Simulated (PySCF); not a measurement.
# C6H8S: results and run times by method

C6H8S (SMILES C#CC(C)=CSC) has 15 atoms, and is taken here as neutral and with spin multiplicity 1. An NMR calculation at the PBE0/pcSseg-1 level (166 basis functions) took 29 s in PySCF, on 1 thread of an AMD EPYC. Every run below took under a minute.

Neighbour distances: C–S 1.73 to 1.80 Å, C–C 1.22 to 1.51 Å, C–H 1.07 to 1.10 Å. NMR calculations, computed with PySCF 2.14.0 (with in-house routines). Settings: pcSseg-1 (166 functions); density fitting. Hardware for each run: 1 thread of an AMD EPYC.

| Method | Mean C shielding (ppm) | Mean H shielding (ppm) | HOMO–LUMO gap (eV) | Wall time | Notes |
| --- | --- | --- | --- | --- | --- |
| PBE0 | 104.0 | 28.24 | 5.24 | 29 s | continuum solvent, methanol |
| ωB97X-D | 103.9 | 28.44 | 8.66 | 48 s | continuum solvent, chloroform |

No cost ratio is given, since the runs differ in settings.

Each time is the wall time of a single run on a shared host, where other jobs can slow it. Results belong to these settings; their convergence is not shown here.
